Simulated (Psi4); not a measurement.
# How long does ωB97X-D take for CH5BSi?

CH5BSi has 8 atoms, and is taken here with a charge of +1 and with spin multiplicity 2. A run at the ωB97X-D/pcseg-1 level (71 basis functions) finished in 7.5 s in Psi4, on 1 thread of an AMD EPYC 9B45 (Zen 5).

Neighbour distances: Si–C 1.89 Å, B–Si 1.94 Å, C–H 1.10 Å, B–H 1.20 Å. Single point, run with Psi4 1.11. Settings: pcseg-1 (71 functions); unrestricted; density fitting. ωB97X-D took 7.5 s on 1 thread of an AMD EPYC 9B45 (Zen 5). Result: energy −354.98412 hartree.

Neighbour distances: Si–C 1.89 Å, B–Si 1.94 Å, C–H 1.10 Å, B–H 1.20 Å. Single point, run with Psi4 1.11. Settings: 6-31G* (59 functions); unrestricted; density fitting; Cartesian functions. r²SCAN took 12 s on 1 thread of an AMD EPYC 9R45 (Zen 5). Result: energy −354.94919 hartree.

The ωB97X-D/pcseg-1 run was launched with `psi4 -n 1 ch5bsi.in ch5bsi.out`.

Each time is the wall time of a single run on a host shared with other jobs, which makes it rough. The results hold for the settings shown, and need not be converged.
